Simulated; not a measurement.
# C2H6AlCl3S: results and run times by method

C2H6AlCl3S has 13 atoms, and is taken here as neutral and with spin multiplicity 3, which need not be its ground state. A run at the PBE0-D4/def2-TZVP level (283 basis functions) needed 11 s, on one NVIDIA H100 GPU and 2 threads of an AMD EPYC 7R13 (Zen 3). Every run below took under a minute.

Neighbour distances: Al–Cl 2.13 to 2.14 Å, Al–S 2.42 Å, C–S 1.82 Å, C–H 1.11 Å. Single points, run with an electronic-structure code. Settings: def2-TZVP (283 functions); unrestricted; no search from other starts. Each one ran with one NVIDIA H100 GPU and 2 threads of an AMD EPYC 7R13 (Zen 3).

| Method | Energy (hartree) | Wall time | Notes |
| --- | --- | --- | --- |
| PBE-D4 | −2100.20700 | 14 s | started from an earlier run |
| r²SCAN-D4 | −2100.99024 | 9.0 s | started from an earlier run |
| PBE0-D4 | −2100.37827 | 11 s |  |

No ratio to PBE-D4 is drawn for r²SCAN-D4 or PBE0-D4, because of different settings or a start from an earlier run.

The PBE0-D4 run was launched with `dft run in.yaml --threads 2 --pin off --events-out ev --progress --plain --max-ram 32768MiB --backend cuda --devices 0, --max-vram 18GiB`.

Times are wall-clock times, each measured once on a shared host, where other jobs can slow it. Other jobs may have used the GPU too. The times of the program are those of a development build of December 2026. The results hold for the settings shown, and need not be converged.
